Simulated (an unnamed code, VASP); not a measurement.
# How long does r²SCAN take for PtSnTe?

The system is a crystal of composition PtSnTe. A relaxation of cell and atoms at the r²SCAN+rVV10 level (12 atoms, 4×4×4 k mesh) took 25 s in the unnamed code, on one NVIDIA H100 GPU and 2 threads of an AMD EPYC 7R13 (Zen 3).

Starting cell: 12 atoms, space group P2_13, edges of 6.495 Å, angles of 90°, 22.83 Å³ per atom. Relaxation of cell and atoms, computed with the unnamed code. Further output: fields on a grid. Settings: plane waves to 500 eV with PAW; a 4×4×4 k mesh; no spin polarisation. r²SCAN+rVV10 took 25 s on one NVIDIA H100 GPU and 2 threads of an AMD EPYC 7R13 (Zen 3). Result: relaxed volume 23.05 Å³/atom, gap 0.30 eV.

Another cell: 12 atoms, space group P2_13, edges of 6.495, 6.495 and 6.496 Å, angles of 90°, 22.84 Å³ per atom. Single point with forces, stress and fields on a grid, run with VASP 6.6.1. Settings: plane waves to 500 eV with PAW (Pt, Sn_d, Te); a 4×4×4 k mesh; no spin polarisation; PBEsol. Result: gap 0.18 eV, pressure −0.1 GPa, largest force 0.012 eV/Å.

Each time is the wall time of a single run on a shared host, where other jobs can slow it. Other jobs may have used the GPU too. The times of the unnamed code are those of a development build of December 2026. Gaps are read on the k mesh, which can miss the band edges. Results belong to these settings; their convergence is not shown here.
